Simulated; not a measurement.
# Timings for AsP3SO2: PBE, CCSD(T) and more

AsP3SO2 has 7 atoms, and is taken here with a charge of +1 and with spin multiplicity 2. A run at the CCSD(T)/def2-SVP level (132 basis functions) needed 11 s, on one NVIDIA H100 GPU and 2 threads of an AMD EPYC 7R13 (Zen 3), building on an earlier run. Every run below took under five minutes.

Neighbour distances include: As–S 2.26 Å, As–O 1.81 Å, P–S 2.10 Å, P–P 2.27 to 2.29 Å. Single points, run with an electronic-structure code. Settings: unrestricted; no search from other starts.

| Method | Basis | Energy (hartree) | Correlation energy (hartree) | Wall time | Hardware | Notes |
| --- | --- | --- | --- | --- | --- | --- |
| PBE-D4 | def2-TZVP (258 functions) | −3807.42974 | – | 15 s | 2 threads, AMD EPYC 7R13 (Zen 3) | started from an earlier run |
| PBE0-D4 | def2-TZVP (258 functions) | −3807.57393 | – | 81 s | 2 threads, AMD EPYC 7R13 (Zen 3) |  |
| CCSD(T) | def2-SVP (132 functions) | −3803.70401 | −1.12043 | 11 s | 1 × NVIDIA H100 + 2 threads, AMD EPYC 7R13 (Zen 3) | 31 frozen orbitals; started from an earlier run |

No ratio to PBE-D4/def2-TZVP is drawn for PBE0-D4/def2-TZVP or CCSD(T)/def2-SVP, since the runs differ in hardware or settings. A busy host probably lengthened the run of CCSD(T)/def2-SVP.

The CCSD(T)/def2-SVP run was launched with `dft run in.yaml --threads 2 --pin off --events-out ev --progress --plain --max-ram 32768MiB --backend cuda --devices 0, --max-vram 18GiB`.

Times are wall-clock times, each measured once on a host shared with other jobs, which makes it rough. Other jobs may have used the GPU too. The times of the program are those of a development build of December 2026. Results belong to these settings; their convergence is not shown here.
